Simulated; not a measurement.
How long does CCSD(T) take for C2H6AlB?

C2H6AlB has 10 atoms, and is taken here as neutral and with spin multiplicity 1. A run at the CCSD(T)/def2-TZVPP level (219 basis functions) needed 58 s, on 2 threads of an Arm Neoverse V2. Every run below took under a minute.

Neighbour distances include: Al–B 2.02 Å, C–C 1.34 Å, B–C 1.54 Å, Al–H 1.60 Å. Single points, run with an electronic-structure code. Settings: def2-TZVPP (219 functions). Each run used 2 threads of an Arm Neoverse V2.

Method     Energy (hartree)  Correlation energy (hartree)  HOMO–LUMO gap (eV)  Wall time  Notes
PBE-D4     −346.78732        –                             –                   2.0 s
r²SCAN-D4  −346.97586        –                             –                   3.9 s
B3LYP-D4   −347.11907        –                             –                   2.4 s
PBE0-D4    −346.82346        –                             3.89                3.2 s
ωB97M-V    −346.98751        –                             –                   8.5 s
CCSD(T)    −346.38283        −0.59657                      –                   58 s       8 frozen orbitals

With matching settings and hardware, r²SCAN-D4 took about 1.9 times as long as PBE-D4, ωB97M-V about 4.2 times and CCSD(T) about 28 times.

The CCSD(T) run was launched with:
    dft run in.yaml --threads 2 --pin off --events-out ev --progress --plain --max-ram 4352MiB

Each time is the wall time of a single run on a host shared with other jobs, which makes it rough. The program was a development build of December 2026, and later builds may differ in speed. Unless noted, its times include a search for a lower state from other starts. Results belong to these settings; their convergence is not shown here.
